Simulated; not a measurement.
AlSiNH3F at 8 levels of theory: results, times and hardware

AlSiNH3F has 7 atoms, and is taken here with a charge of +1 and with spin multiplicity 2. A run at the CCSD(T)/def2-TZVPP level (188 basis functions) needed 9.1 min, on 2 threads of an Arm Neoverse V2.

Neighbour distances include: Al–Si 2.29 Å, Al–F 1.64 Å, Si–N 1.77 Å, Al–N 1.76 Å. Single points, run with an electronic-structure code. Settings: unrestricted. Hardware for each run: 2 threads of an Arm Neoverse V2.

Method     Basis                       Energy (hartree)  Correlation energy (hartree)  Wall time  Notes
PBE-D4     def2-TZVPP (188 functions)  −687.71763        –                             5.0 s
r²SCAN-D4  def2-TZVPP (188 functions)  −688.03990        –                             12 s
B3LYP-D4   def2-TZVPP (188 functions)  −688.20705        –                             7.0 s
PBE0-D4    def2-TZVPP (188 functions)  −687.76514        –                             6.5 s
ωB97M-V    def2-TZVPP (188 functions)  −688.07143        –                             39 s
B2PLYP     def2-TZVPP (188 functions)  −687.82937        –                             13 s       12 frozen orbitals
MP2        def2-QZVPP (344 functions)  −687.04891        −0.67154                      34 s       12 frozen orbitals
CCSD(T)    def2-TZVPP (188 functions)  −687.01933        −0.66581                      9.1 min    12 frozen orbitals

No ratio to PBE-D4/def2-TZVPP is drawn for the higher levels, because of different settings or searches for a lower state.

The CCSD(T)/def2-TZVPP run was launched with:
    dft run in.yaml --threads 2 --pin off --events-out ev --progress --plain --max-ram 4352MiB

Each time is the wall time of a single run on a shared host, where other jobs can slow it. The program was a development build of December 2026, and later builds may differ in speed. Unless noted, its times include a search for a lower state from other starts. Results belong to these settings; their convergence is not shown here.
